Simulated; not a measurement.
# How long does CCSD(T) take for C4H7FO?

C4H7FO (SMILES CC1COC1F) has 13 atoms, and is taken here as neutral and with spin multiplicity 1. A run at the CCSD(T)/def2-SVP level (119 basis functions) took 52 s, on 2 threads of an AMD EPYC (Zen 3). Every run below took under a minute.

Neighbour distances: C–F 1.39 Å, C–O 1.41 to 1.45 Å, C–C 1.52 to 1.55 Å, C–H 1.11 Å. Single points, computed with an electronic-structure code. Hardware for each run: 2 threads of an AMD EPYC (Zen 3).

| Method | Basis | Energy (hartree) | Correlation energy (hartree) | Wall time | Notes |
| --- | --- | --- | --- | --- | --- |
| MP2 | def2-TZVPP (284 functions) | −331.10375 | −1.15791 | 22 s | 6 frozen orbitals |
| CCSD(T) | def2-SVP (119 functions) | −330.55772 | −0.99862 | 52 s | 6 frozen orbitals |

No ratio is drawn from the two times, since the runs differ in settings.

Another geometry was used too. Neighbour distances: C–F 1.37 Å, C–O 1.39 to 1.44 Å, C–C 1.52 to 1.54 Å, C–H 1.09 to 1.10 Å. Single point, computed with an electronic-structure code. Settings: def2-SVP (119 functions); no search from other starts. r²SCAN-D4 took 4.8 s on 2 threads of an AMD EPYC (Zen 3). Result: energy −331.24708 hartree, HOMO–LUMO gap 8.25 eV.

The CCSD(T)/def2-SVP run was launched with `dft run input.yaml --threads 2 --pin off --max-ram 5220MiB --events-out events.jsonl --progress --plain --runs-dir runs`.

Times are wall-clock times, each measured once on a host shared with other jobs, which makes it rough. The program was a development build of December 2026, and later builds may differ in speed. Unless noted, its times include a search for a lower state from other starts. The results hold for the settings shown, and need not be converged.
